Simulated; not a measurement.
# Timings for C2H5AlMg: HF and r²SCAN

C2H5AlMg has 9 atoms, and is taken here as neutral and with spin multiplicity 3, which need not be its ground state. A run at the r²SCAN-D4/def2-SVP level (89 basis functions) finished in 3.9 s, on 2 threads of an Arm Neoverse V1. Every run below took under ten seconds.

Neighbour distances include: Mg–Al 2.68 Å, Al–C 2.03 Å, Mg–C 2.34 Å, C–C 1.32 Å. Single points, computed with an electronic-structure code. Settings: unrestricted. Each one ran with 2 threads of an Arm Neoverse V1.

| Method | Basis | Energy (hartree) | Wall time | Notes |
| --- | --- | --- | --- | --- |
| r²SCAN-D4 | def2-SVP (89 functions) | −521.30090 | 3.9 s | no search from other starts |
| HF | STO-3G (33 functions) | −513.67588 | 0.25 s |  |

No ratio is drawn from the two times, since the runs differ in settings. ⟨S²⟩ of the unrestricted determinant reaches 2.32, against 2.00 for a pure spin state.

The r²SCAN-D4/def2-SVP run was launched with `dft run input.yaml --threads 2 --pin off --max-ram 4350MiB --events-out events.jsonl --progress --plain --runs-dir runs`.

Each time is the wall time of a single run on a host shared with other jobs, which makes it rough. The times of the program are those of a development build of December 2026. Unless noted, its times include a search for a lower state from other starts. The results hold for the settings shown, and need not be converged.
